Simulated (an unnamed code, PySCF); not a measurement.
The cost of calculations on C7H5FO

C7H5FO (SMILES O=c1ccccc(F)c1) has 14 atoms, and is taken here as neutral and with spin multiplicity 1. A run at the CCSD(T)/def2-SVP level (151 basis functions) finished in 52 s in the unnamed code, on 4 threads of an Arm Neoverse V1.

Neighbour distances: C–F 1.34 Å, C–O 1.22 Å, C–C 1.36 to 1.47 Å, C–H 1.09 Å. Single points, computed with the unnamed code. Each run used 4 threads of an Arm Neoverse V1.

Method   Basis                       Energy (hartree)  Correlation energy (hartree)  Wall time  Notes
MP2      def2-TZVPP (349 functions)  −443.97044        −1.55775                      14 s       9 frozen orbitals
CCSD(T)  def2-SVP (151 functions)    −443.25247        −1.35190                      52 s       9 frozen orbitals

No cost ratio is given, since the runs differ in settings.

Another geometry was used too. Neighbour distances: C–F 1.35 Å, C–O 1.22 Å, C–C 1.35 to 1.46 Å, C–H 1.08 Å. Single point, run with PySCF 2.14.0 (with in-house routines). Settings: def2-SVP (151 functions); density fitting; continuum solvent, methanol. PBE0 result: energy −443.96415 hartree, HOMO–LUMO gap 4.69 eV, dipole 6.08 D.

Neighbour distances: C–F 1.35 Å, C–O 1.22 Å, C–C 1.35 to 1.46 Å, C–H 1.08 Å. Single point, run with the unnamed code. Settings: def2-SVP (151 functions); no search from other starts. r²SCAN-D4 took 2.1 s on 4 threads of an Arm Neoverse V1. Result: energy −444.21091 hartree.

The CCSD(T)/def2-SVP run was launched with:
    dft run input.yaml --threads 4 --pin off --max-ram 7830MiB --events-out events.jsonl --progress --plain --runs-dir runs

Times are wall-clock times, each measured once on a shared host, where other jobs can slow it. The times of the unnamed code are those of a development build of December 2026. Unless noted, its times include a search for a lower state from other starts. The results hold for the settings shown, and need not be converged.
